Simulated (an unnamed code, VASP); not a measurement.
# CsCu2Cl3: results and run times by method

The system is a crystal of composition CsCu2Cl3. A run at the HSE06 level (12 atoms, 2×2×4 k mesh) needed 5.4 min in the unnamed code, on 4 threads of an Intel Xeon Platinum 8375C (Ice Lake).

Cell: 12 atoms, space group Cmcm, edges of 7.854, 7.854 and 5.264 Å, angles of 90°, 90° and 102.6°, 26.40 Å³ per atom. Single points with forces, stress, DOS, Bader charges, populations and fields on a grid, run with the unnamed code. Settings: no spin polarisation. Each run used 4 threads of an Intel Xeon Platinum 8375C (Ice Lake).

| Method | Basis | k mesh | Gap (eV) | Pressure (GPa) | Largest force (eV/Å) | Wall time | Notes |
| --- | --- | --- | --- | --- | --- | --- | --- |
| r²SCAN | PAW (an earlier set), 500 eV | 4×4×6 | 2.31 | 0.0 | 0.007 | 89 s | also bands on a path |
| HSE06 | PAW (an earlier set), 420 eV | 2×2×4 | 3.68 | 1.3 | 0.135 | 5.4 min | also bands on a path |
| PBE0 | PAW (an earlier set), 420 eV | 2×2×4 | 4.41 | 1.2 | 0.125 | 2.3 min |  |

No ratio to r²SCAN is drawn for HSE06 or PBE0, since the runs differ in settings.

Starting cell: 12 atoms, space group Cmcm, edges of 7.829, 7.829 and 5.139 Å, angles of 90°, 90° and 103.2°, 25.55 Å³ per atom. Relaxation of cell and atoms, computed with the unnamed code. Settings: plane waves to 500 eV with PAW; a 4×4×4 k mesh; no spin polarisation. r²SCAN+rVV10 took 3.4 min on 4 threads of an Arm Neoverse V1. Result: relaxed volume 24.71 Å³/atom, gap 2.28 eV.

The cell is the same as at the start just above. Single point with forces, stress and fields on a grid, run with VASP 6.6.1. Settings: plane waves to 600 eV with PAW (Cl, Cs_sv, Cu); a 4×4×4 k mesh; no spin polarisation. PBEsol result: gap 1.94 eV, pressure 0.1 GPa, largest force 0.025 eV/Å.

The HSE06 run was launched with `dft run input.yaml --threads 4 --pin off --max-ram 10240MiB --backend cpu --events-out ev --progress --plain --runs-dir out`.

Times are wall-clock times, each measured once on a shared host, where other jobs can slow it. The unnamed code was a development build of December 2026, and later builds may differ in speed. Gaps are read on the k mesh, which can miss the band edges. Results belong to these settings; their convergence is not shown here.
